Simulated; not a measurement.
# How long does r²SCAN take for InAl7As8?

The system is a periodic cell of composition InAl7As8. A run at the r²SCAN level (64 atoms, 1×1×1 shifted k mesh) needed 8.2 s, on one NVIDIA H100 GPU and 4 threads of an AMD EPYC 7R13 (Zen 3). Every run below took under a minute.

Cell: 64 atoms, space group P1, edges of 11.446 Å, angles of 90°, 23.43 Å³ per atom. Single point with forces, populations and analysis of states, computed with an electronic-structure code. Settings: plane waves to 500 eV with PAW; a 1×1×1 shifted k mesh; no spin polarisation; symmetry off. r²SCAN took 8.2 s on one NVIDIA H100 GPU and 4 threads of an AMD EPYC 7R13 (Zen 3). Result: gap 2.35 eV, largest force 0.056 eV/Å.

Starting cell: 64 atoms, space group P1, edges of 11.447 Å, angles of 90°, 23.44 Å³ per atom. Relaxation of the atoms and part of the cell, computed with an electronic-structure code. Further output: populations. Settings: plane waves to 420 eV with PAW; a 1×1×1 shifted k mesh; no spin polarisation; symmetry off. PBEsol took 10 s on one NVIDIA H100 GPU and 4 threads of an AMD EPYC 7R13 (Zen 3). Result: relaxed volume 23.43 Å³/atom, gap 1.88 eV.

The r²SCAN run was launched with `dft run in.yaml --threads 4 --pin off --max-ram 42750MiB --runs-dir r --events-out ev --progress --plain --backend cuda --devices 0, --max-vram 37GiB`.

Times are wall-clock times, each measured once on a shared host, where other jobs can slow it. Other jobs may have used the GPU too. The program was a development build of December 2026, and later builds may differ in speed. Gaps are read on the k mesh, which can miss the band edges. The results hold for the settings shown, and need not be converged.
